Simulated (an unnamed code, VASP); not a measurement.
# How long does G₀W₀@PBE take for CsH?

The system is a crystal of composition CsH. A run at the G₀W₀@PBE level (2 atoms, 4×4×4 k mesh) needed 14 min in the unnamed code, on 2 threads of an Arm Neoverse V1.

Cell: 2 atoms, space group F-43m, edges of 4.943 Å, angles of 60°, 42.70 Å³ per atom. Single points, computed with the unnamed code. Settings: no spin polarisation.

| Method | Basis | k mesh | Gap (eV) | Pressure (GPa) | Correlation energy (eV/atom) | Wall time | Hardware | Notes |
| --- | --- | --- | --- | --- | --- | --- | --- | --- |
| PBE | PAW, 420 eV | 6×6×6 | 2.88 | 0.0 | – | 2.6 s | 2 threads, Arm Neoverse V1 | also forces, stress and bands on a path |
| r²SCAN | PAW, 500 eV | 6×6×6 | 3.15 | 0.0 | – | 3.6 s | 2 threads, Arm Neoverse V1 | also forces, stress and bands on a path |
| HF | PAW, 420 eV | 4×4×4 | 9.50 | 1.2 | – | 39 s | 2 threads, Arm Neoverse V1 | also forces, stress and bands on a path |
| HSE06 | PAW, 420 eV | 4×4×4 | 3.78 | 0.0 | – | 35 s | 2 threads, Arm Neoverse V1 | also forces, stress and bands on a path |
| PBE0 | PAW, 420 eV | 4×4×4 | 4.52 | 0.0 | – | 34 s | 2 threads, Arm Neoverse V1 | also forces, stress and bands on a path |
| RPA@PBE | norm-conserving potentials, 980 eV | 4×4×4 | – | – | −6.783 | 95 s | 1 × NVIDIA H100 + 2 threads, AMD EPYC 7R13 (Zen 3) | response to 217 eV, extrapolated |
| G₀W₀@LDA | PAW, 420 eV | 4×4×4 | 4.69 | – | – | 96 s | 2 threads, Arm Neoverse V1 | 321 empty bands; screening to 140 eV; contour deformation |
| G₀W₀@PBE | PAW, 420 eV | 4×4×4 | 4.89 | – | – | 14 min | 2 threads, Arm Neoverse V1 | 632 empty bands; screening to 220 eV; contour deformation |
| G₀W₀@r²SCAN | PAW, 500 eV | 4×4×4 | 5.13 | – | – | 31 s | 1 × NVIDIA H100 + 2 threads, AMD EPYC 7R13 (Zen 3) | 468 empty bands; screening to 180 eV; contour deformation |

On like hardware and at like settings, PBE0 took about 0.88 times as long as HF. A ratio under one can come from fewer iterations or a quieter host. No ratio to HF is drawn for some of the others, since the runs differ in hardware or settings. The 4.69 eV of G₀W₀@LDA is a quasiparticle gap; its starting point has 2.56 eV.

The starting cell is the same as above. Relaxations of cell and atoms, run with VASP 6.6.1. Settings: plane waves to 500 eV with PAW (Cs_sv, H); no spin polarisation.

| Method | k mesh | Relaxed volume (Å³/atom) | Gap (eV) |
| --- | --- | --- | --- |
| LDA | 6×6×6 | 37.46 | 2.44 |
| HSE06 | 4×4×4 | 42.54 | 3.78 |

Starting cell: 2 atoms, space group F-43m, edges of 4.843 Å, angles of 60°, 40.15 Å³ per atom. Relaxation of cell and atoms, computed with VASP 6.6.1. Settings: plane waves to 550 eV with PAW (Cs_sv, H); a 6×6×6 k mesh; no spin polarisation; r²SCAN+rVV10. Result: relaxed volume 41.46 Å³/atom, gap 3.02 eV.

The G₀W₀@PBE run was launched with `dft run input.yaml --threads 2 --pin off --max-ram 2211MiB --backend cpu --events-out ev --progress --plain --runs-dir out`.

Each time is the wall time of a single run on a shared host, where other jobs can slow it. Other jobs may have used the GPU too. The unnamed code was a development build of December 2026, and later builds may differ in speed. Gaps are read on the k mesh, which can miss the band edges. Results belong to these settings; their convergence is not shown here.
